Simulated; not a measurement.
# In8Se8 at 3 levels of theory: results, times and hardware

The system is a sheet of composition In8Se8. A run at the HSE06 level (16 atoms, 5×5×1 k mesh) needed 33 min, on 8 threads of an Intel Xeon Platinum 8488C (Sapphire Rapids).

Cell: 16 atoms, edges of 4.000, 4.000 and 84.480 Å, angles of 90°, 90° and 120°. Single points with analysis of states, run with an electronic-structure code. Settings: no spin polarisation. Hardware for each run: 8 threads of an Intel Xeon Platinum 8488C (Sapphire Rapids).
- PBE (plane waves to 420 eV with PAW; 9×9×1 mesh; also fields on a grid): 74 s; gap 0.67 eV
- r²SCAN (plane waves to 500 eV with PAW; 9×9×1 mesh): 1.7 min; gap 1.07 eV
- HSE06 (plane waves to 420 eV with PAW; 5×5×1 mesh): 33 min; gap 1.37 eV

No ratio to PBE is drawn for r²SCAN or HSE06, since the runs differ in settings.

The HSE06 run was launched with `dft run input.yaml --threads 8 --pin off --max-ram 24576MiB --backend cpu --events-out ev --progress --plain --runs-dir out`.

Times are wall-clock times, each measured once on a host shared with other jobs, which makes it rough. The program was a development build of December 2026, and later builds may differ in speed. Gaps are read on the k mesh, which can miss the band edges. The results hold for the settings shown, and need not be converged.
